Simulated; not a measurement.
# Timings for C2H9FNOScSi: PBE, CCSD(T) and more

C2H9FNOScSi has 16 atoms, and is taken here with a charge of +1 and with spin multiplicity 2. A run at the CCSD(T)/def2-TZVPP level (387 basis functions) needed 4.8 min, on one NVIDIA H100 GPU and 2 threads of an AMD EPYC 7R13 (Zen 3).

Neighbour distances include: Sc–F 1.86 Å, Sc–O 1.90 Å, Sc–N 1.97 Å, Sc–C 3.02 Å. Single points, computed with an electronic-structure code. Settings: unrestricted. Each run used one NVIDIA H100 GPU and 2 threads of an AMD EPYC 7R13 (Zen 3).

| Method | Basis | Energy (hartree) | Correlation energy (hartree) | Wall time | Notes |
| --- | --- | --- | --- | --- | --- |
| PBE-D4 | def2-TZVPP (387 functions) | −1360.98996 | – | 17 s |  |
| r²SCAN-D4 | def2-TZVPP (387 functions) | −1361.49511 | – | 12 s |  |
| B3LYP-D4 | def2-TZVPP (387 functions) | −1361.77108 | – | 7.0 s |  |
| PBE0-D4 | def2-TZVPP (387 functions) | −1361.05734 | – | 7.0 s |  |
| ωB97M-V | def2-TZVPP (387 functions) | −1361.51146 | – | 7.0 s |  |
| B2PLYP | def2-TZVPP (387 functions) | −1361.20329 | – | 9.5 s | 15 frozen orbitals |
| MP2 | def2-QZVPP (718 functions) | −1360.12622 | −1.54997 | 13 s | 15 frozen orbitals |
| CCSD(T) | def2-TZVPP (387 functions) | −1360.08046 | −1.54270 | 4.8 min | 15 frozen orbitals |

No ratio to PBE-D4/def2-TZVPP is drawn for the higher levels, because of different settings or searches for a lower state.

The CCSD(T)/def2-TZVPP run was launched with `dft run in.yaml --threads 2 --pin off --events-out ev --progress --plain --max-ram 22528MiB --backend cuda --devices 0, --max-vram 18GiB`.

Times are wall-clock times, each measured once on a host shared with other jobs, which makes it rough. Other jobs may have used the GPU too. The times of the program are those of a development build of December 2026. Unless noted, its times include a search for a lower state from other starts. The results hold for the settings shown, and need not be converged.
